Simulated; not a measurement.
# C3H2FN: results and run times by method

C3H2FN has 7 atoms, and is taken here with a charge of −1 and with spin multiplicity 2. A run at the ωB97X/aug-pcseg-2 level (276 basis functions) needed 72 s, on 2 threads of an Arm Neoverse V1.

Neighbour distances: C–F 1.31 Å, C–N 1.26 to 1.46 Å, C–C 1.38 to 1.51 Å, C–H 1.09 Å. Single point, computed with an electronic-structure code. Settings: 6-31G* (74 functions); unrestricted. PBE0-DH (5 frozen orbitals) took 3.3 s on 2 threads of an Arm Neoverse V1. Result: energy −269.58140 hartree.

Another geometry was used too. Neighbour distances: C–F 1.48 Å, C–N 1.24 to 1.26 Å, C–C 1.21 to 1.46 Å, C–H 1.26 Å. No bond of normal length joins C3HFN and H, which come within 1.43 Å. The geometry need not be a minimum. Single point with forces, run with an electronic-structure code. Settings: aug-pcseg-2 (276 functions); unrestricted. ωB97X took 72 s on 2 threads of an Arm Neoverse V1. Result: energy −269.84266 hartree.

The ωB97X/aug-pcseg-2 run was launched with `dft run in.yaml --threads 2 --pin off --events-out ev --progress --plain --max-ram 4352MiB`.

Each time is the wall time of a single run on a host shared with other jobs, which makes it rough. The program was a development build of December 2026, and later builds may differ in speed. Unless noted, its times include a search for a lower state from other starts. The results hold for the settings shown, and need not be converged.
